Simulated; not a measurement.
What r²SCAN and CCSD(T) cost for C2HOSi

C2HOSi (SMILES O=C=C=[SiH-]) has 5 atoms, and is taken here with a charge of −1 and with spin multiplicity 1. A run at the CCSD(T)/def2-SVPD level (95 basis functions) finished in 6.0 s, on 1 thread of an Arm Neoverse V2.

Neighbour distances: Si–C 1.77 Å, C–O 1.21 Å, C–C 1.28 Å, Si–H 1.57 Å. Single points, computed with an electronic-structure code. Hardware for each run: 1 thread of an Arm Neoverse V2.

Method   Basis                        Energy (hartree)  Correlation energy (hartree)  Wall time  Notes
MP2      def2-TZVPPD (179 functions)  −440.77763        −0.65180                      3.9 s      8 frozen orbitals
CCSD(T)  def2-SVPD (95 functions)     −440.44848        −0.59521                      6.0 s      8 frozen orbitals

No cost ratio is given, since the runs differ in settings.

Another geometry was used too. Neighbour distances: Si–C 1.79 Å, C–O 1.22 Å, C–C 1.24 Å, Si–H 1.57 Å. Single point, computed with an electronic-structure code. Settings: def2-SVPD (95 functions); no search from other starts. r²SCAN-D4 took 1.9 s on 1 thread of an Arm Neoverse V2. Result: energy −441.19422 hartree.

The CCSD(T)/def2-SVPD run was launched with:
    dft run input.yaml --threads 1 --pin off --max-ram 2610MiB --events-out events.jsonl --progress --plain --runs-dir runs

Times are wall-clock times, each measured once on a host shared with other jobs, which makes it rough. The times of the program are those of a development build of December 2026. Unless noted, its times include a search for a lower state from other starts. Results belong to these settings; their convergence is not shown here.
